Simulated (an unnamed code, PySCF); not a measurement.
# Timings for C6H9PSi: r²SCAN and more

C6H9PSi (SMILES Cc1cpcc([SiH3])c1) has 17 atoms, and is taken here as neutral and with spin multiplicity 1. An NMR calculation at the PBE0/pcSseg-1 level (195 basis functions) finished in PySCF.

Neighbour distances include: C–P 1.73 Å, Si–C 1.89 Å, C–C 1.38 to 1.50 Å, Si–H 1.46 to 1.47 Å. Single points, computed with the unnamed code. Hardware for each run: 4 threads of an Arm Neoverse V2.

| Method | Basis | Energy (hartree) | Wall time | Notes |
| --- | --- | --- | --- | --- |
| r²SCAN-D4 | def2-SVP (165 functions) | −864.32705 | 2.2 s | no search from other starts |
| HF | STO-3G (57 functions) | −852.17270 | 0.24 s |  |

No cost ratio is given, since the runs differ in settings.

Neighbour distances include: C–P 1.73 Å, Si–C 1.89 Å, C–C 1.38 to 1.50 Å, Si–H 1.46 to 1.47 Å. NMR calculation with field gradients and fields on a grid, run with PySCF 2.14.0 (with in-house routines). Settings: pcSseg-1 (195 functions); density fitting; PBE0. Result: mean C shielding 54.7 ppm, mean H shielding 26.38 ppm, HOMO–LUMO gap 5.53 eV.

The r²SCAN-D4/def2-SVP run was launched with `dft run input.yaml --threads 4 --pin off --max-ram 7830MiB --events-out events.jsonl --progress --plain --runs-dir runs`.

Times are wall-clock times, each measured once on a host shared with other jobs, which makes it rough. The times of the unnamed code are those of a development build of December 2026. Unless noted, its times include a search for a lower state from other starts. Results belong to these settings; their convergence is not shown here.
